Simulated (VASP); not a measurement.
The cost of calculations on RhSe2

The system is a crystal of composition RhSe2. A run at the r²SCAN level (3 atoms, 5×5×5 k mesh) took 85 s in VASP, with 1 MPI rank on an Intel Xeon. Every run below took under five minutes.

Cell: 3 atoms, space group Fm-3m, edges of 4.372 Å, angles of 60°, 19.70 Å³ per atom. Single points, run with VASP 6.6.1.

Method  Basis                    k mesh  Gap (eV)  Pressure (GPa)  Wall time  Hardware                                                 Notes
LDA+U   PAW (Rh_pv, Se), 500 eV  5×5×5   none      −10.5           8.9 s      1 MPI rank, AMD EPYC 7R13 (Zen 3)                        U = 3 eV on Rh; no spin polarisation
PBE     PAW (Rh_pv, Se), 500 eV  8×8×8   none      −2.6            22 s       1 MPI rank, Intel Xeon Platinum 8481C (Sapphire Rapids)  no spin polarisation
r²SCAN  PAW (Rh_pv, Se), 550 eV  5×5×5   none      −4.0            85 s       1 MPI rank, Intel Xeon                                   spin-polarised; also populations

No ratio to PBE is drawn for r²SCAN, since the runs differ in hardware and settings. The time of r²SCAN includes a first step with PBE, which took 22 s.

Each step of the r²SCAN run was launched with:
    mpirun -np 1 vasp_std > vasp.out

Each time is the wall time of a single run on a host shared with other jobs, which makes it rough. The results hold for the settings shown, and need not be converged.
